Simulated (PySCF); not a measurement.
# How long does CCSD(T) take for MoNH3F6?

MoNH3F6 has 11 atoms, and is taken here as neutral and with spin multiplicity 1. A run at the CCSD(T)/def2-SVP level (144 basis functions) took 15 min in PySCF, on 2 threads of an AMD EPYC 7R43 (Zen 3).

Neighbour distances: Mo–F 1.84 to 1.86 Å, Mo–N 2.27 Å, N–H 1.01 Å. Single points, computed with PySCF 2.14.0. Settings: density fitting; core potential. Hardware for each run: 2 threads of an AMD EPYC 7R43 (Zen 3).

| Method | Basis | Energy (hartree) | Correlation energy (hartree) | HOMO–LUMO gap (eV) | Dipole (D) | Wall time | Notes |
| --- | --- | --- | --- | --- | --- | --- | --- |
| PBE-D4 | def2-TZVPP (315 functions) | −723.80258 | – | 3.82 | 6.62 | 52 s |  |
| SVWN5 | def2-TZVPP (315 functions) | −720.07214 | – | 3.79 | 6.74 | 37 s |  |
| r²SCAN-D4 | def2-TZVPP (315 functions) | −724.16237 | – | 4.15 | 6.82 | 82 s |  |
| B3LYP-D4 | def2-TZVPP (315 functions) | −724.39449 | – | 5.65 | 6.92 | 43 s |  |
| PBE0-D4 | def2-TZVPP (315 functions) | −723.70758 | – | 6.14 | 6.95 | 40 s |  |
| ωB97M-V | def2-TZVPP (315 functions) | −724.08134 | – | 10.69 | 6.94 | 2.9 min |  |
| PBE-QIDH | def2-TZVPP (315 functions) | −723.54729 | – | – | – | 38 s | 7 frozen orbitals |
| MP2 | def2-TZVPP (315 functions) | −723.11589 | −2.35731 | – | – | 16 s | 7 frozen orbitals |
| CCSD(T) | def2-SVP (144 functions) | −721.67488 | −1.79555 | – | – | 15 min | 7 frozen orbitals |

At the same numerical settings on the same kind of machine, ωB97M-V/def2-TZVPP took about 3.4 times as long as PBE-D4/def2-TZVPP, PBE-QIDH/def2-TZVPP about 0.74 times and MP2/def2-TZVPP about 0.31 times. A ratio under one can come from fewer iterations or a quieter host. No ratio to PBE-D4/def2-TZVPP is drawn for CCSD(T)/def2-SVP, since the runs differ in settings.

The CCSD(T)/def2-SVP run was launched with `python input.py`.

Times are wall-clock times, each measured once on a shared host, where other jobs can slow it. The results hold for the settings shown, and need not be converged.
